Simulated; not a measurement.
# How long does r²SCAN take for GaPNH2F2?

GaPNH2F2 (SMILES N[P]F.[F][Ga]) has 7 atoms, and is taken here as neutral and with spin multiplicity 2. A run at the r²SCAN-D4/def2-SVP level (102 basis functions) needed 1.3 s, on 2 threads of an AMD EPYC 9R45 (Zen 5). Every run below took under ten seconds.

Neighbour distances: Ga–F 1.85 Å, P–F 1.67 Å, P–N 1.67 Å, N–H 1.01 to 1.02 Å. No bond of normal length joins PNH2F and GaF, which come within 2.28 Å. Single points, run with an electronic-structure code. Settings: unrestricted. Each one ran with 2 threads of an AMD EPYC 9R45 (Zen 5).
- r²SCAN-D4 (def2-SVP, 102 functions; no search from other starts): 1.3 s; energy −2521.20545 hartree
- HF (STO-3G, 44 functions): 2.6 s; energy −2488.83418 hartree

No cost ratio is given, since the runs differ in settings. ⟨S²⟩ of the unrestricted determinant reaches 1.39, against 0.75 for a pure spin state.

The r²SCAN-D4/def2-SVP run was launched with `dft run input.yaml --threads 2 --pin off --max-ram 4350MiB --events-out events.jsonl --progress --plain --runs-dir runs`.

Each time is the wall time of a single run on a shared host, where other jobs can slow it. The times of the program are those of a development build of December 2026. Unless noted, its times include a search for a lower state from other starts. Results belong to these settings; their convergence is not shown here.
